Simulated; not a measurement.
# The cost of calculations on C3H4BFN2

C3H4BFN2 (SMILES Bc1ncc(F)[nH]1) has 11 atoms, and is taken here as neutral and with spin multiplicity 1. A run at the r²SCAN-D4/def2-SVP level (118 basis functions) needed 1.2 s, on 2 threads of an Intel Xeon 6975P-C (Granite Rapids). Every run below took under ten seconds.

Neighbour distances include: C–F 1.33 Å, C–N 1.33 to 1.38 Å, C–C 1.38 Å, B–C 1.52 Å. Single points, computed with an electronic-structure code. Hardware for each run: 2 threads of an Intel Xeon 6975P-C (Granite Rapids).
- r²SCAN-D4 (def2-SVP, 118 functions; no search from other starts): 1.2 s; energy −350.44487 hartree, HOMO–LUMO gap 3.79 eV
- HF (STO-3G, 39 functions): 0.16 s; energy −344.40232 hartree

No ratio is drawn from the two times, since the runs differ in settings.

The r²SCAN-D4/def2-SVP run was launched with `dft run input.yaml --threads 2 --pin off --max-ram 5220MiB --events-out events.jsonl --progress --plain --runs-dir runs`.

Times are wall-clock times, each measured once on a shared host, where other jobs can slow it. The program was a development build of December 2026, and later builds may differ in speed. Unless noted, its times include a search for a lower state from other starts. The results hold for the settings shown, and need not be converged.
